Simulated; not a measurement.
# GaGeSiH7: results and run times by method

GaGeSiH7 has 10 atoms, and is taken here as neutral and with spin multiplicity 1. A run at the CCSD(T)/def2-SVP level (117 basis functions) needed 14 s, on 2 threads of an Arm Neoverse V1. Every run below took under a minute.

Neighbour distances include: Ga–Ge 2.77 Å, Ge–Si 2.53 Å, Ga–Si 2.69 Å, Ge–H 1.59 to 1.69 Å. Single points, computed with an electronic-structure code. Each one ran with 2 threads of an Arm Neoverse V1.

| Method | Basis | Energy (hartree) | Correlation energy (hartree) | HOMO–LUMO gap (eV) | Dipole (D) | Wall time | Notes |
| --- | --- | --- | --- | --- | --- | --- | --- |
| PBE0 | def2-TZVPD (214 functions) | −4294.88290 | – | 5.20 | 0.33 | 11 s | also forces |
| MP2 | def2-TZVPP (236 functions) | −4292.21754 | −0.64231 | – | – | 7.5 s | 23 frozen orbitals |
| CCSD(T) | def2-SVP (117 functions) | −4291.58086 | −0.62550 | – | – | 14 s | 23 frozen orbitals |

No ratio to PBE0/def2-TZVPD is drawn for MP2/def2-TZVPP or CCSD(T)/def2-SVP, since the runs differ in settings.

Another geometry was used too. Neighbour distances include: Ga–Ge 2.61 Å, Ge–Si 2.61 Å, Ga–Si 2.56 Å, Ge–H 1.62 to 1.83 Å. Single point, computed with an electronic-structure code. Settings: def2-SVP (117 functions); no search from other starts. r²SCAN-D4 took 2.7 s on 2 threads of an Arm Neoverse V1. Result: energy −4294.86212 hartree.

The CCSD(T)/def2-SVP run was launched with `dft run input.yaml --threads 2 --pin off --max-ram 4350MiB --events-out events.jsonl --progress --plain --runs-dir runs`.

Times are wall-clock times, each measured once on a shared host, where other jobs can slow it. The times of the program are those of a development build of December 2026. Unless noted, its times include a search for a lower state from other starts. Results belong to these settings; their convergence is not shown here.
